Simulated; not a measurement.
C2H6BClMg at 2 levels of theory: results, times and hardware

C2H6BClMg has 11 atoms, and is taken here as neutral and with spin multiplicity 1. A run at the r²SCAN-D4/def2-SVP level (108 basis functions) needed 2.2 s, on 2 threads of an Arm Neoverse V1. Every run below took under ten seconds.

Neighbour distances include: Mg–Cl 2.24 Å, B–Cl 1.90 Å, Mg–C 2.35 to 2.47 Å, Mg–B 2.51 Å. Single points, run with an electronic-structure code. Hardware for each run: 2 threads of an Arm Neoverse V1.

Method     Basis                     Energy (hartree)  Wall time  Notes
r²SCAN-D4  def2-SVP (108 functions)  −764.55568        2.2 s      no search from other starts
HF         STO-3G (39 functions)     −754.42963        0.18 s

No ratio is drawn from the two times, since the runs differ in settings.

The r²SCAN-D4/def2-SVP run was launched with:
    dft run input.yaml --threads 2 --pin off --max-ram 4350MiB --events-out events.jsonl --progress --plain --runs-dir runs

Each time is the wall time of a single run on a host shared with other jobs, which makes it rough. The times of the program are those of a development build of December 2026. Unless noted, its times include a search for a lower state from other starts. Results belong to these settings; their convergence is not shown here.
